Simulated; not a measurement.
# InGeAsH6 at 2 levels of theory: results, times and hardware

InGeAsH6 (SMILES [GeH2-][AsH2+][InH2]) has 9 atoms, and is taken here as neutral and with spin multiplicity 1. A run at the r²SCAN-D4/def2-SVP level (120 basis functions) finished in 1.3 s, on 2 threads of an Intel Xeon 6975P-C (Granite Rapids). Every run below took under ten seconds.

Neighbour distances include: In–As 2.61 Å, Ge–As 2.58 Å, In–H 1.76 Å, As–H 1.50 Å. Single points, computed with an electronic-structure code. Each one ran with 2 threads of an Intel Xeon 6975P-C (Granite Rapids).

| Method | Basis | Energy (hartree) | HOMO–LUMO gap (eV) | Wall time | Notes |
| --- | --- | --- | --- | --- | --- |
| r²SCAN-D4 | def2-SVP (120 functions) | −4506.07280 | 2.30 | 1.3 s | no search from other starts; core potential |
| HF | STO-3G (69 functions) | −9947.34455 | – | 0.46 s |  |

No cost ratio is given, since the runs differ in settings.

The r²SCAN-D4/def2-SVP run was launched with `dft run input.yaml --threads 2 --pin off --max-ram 4350MiB --events-out events.jsonl --progress --plain --runs-dir runs`.

Times are wall-clock times, each measured once on a shared host, where other jobs can slow it. The program was a development build of December 2026, and later builds may differ in speed. Unless noted, its times include a search for a lower state from other starts. Results belong to these settings; their convergence is not shown here.
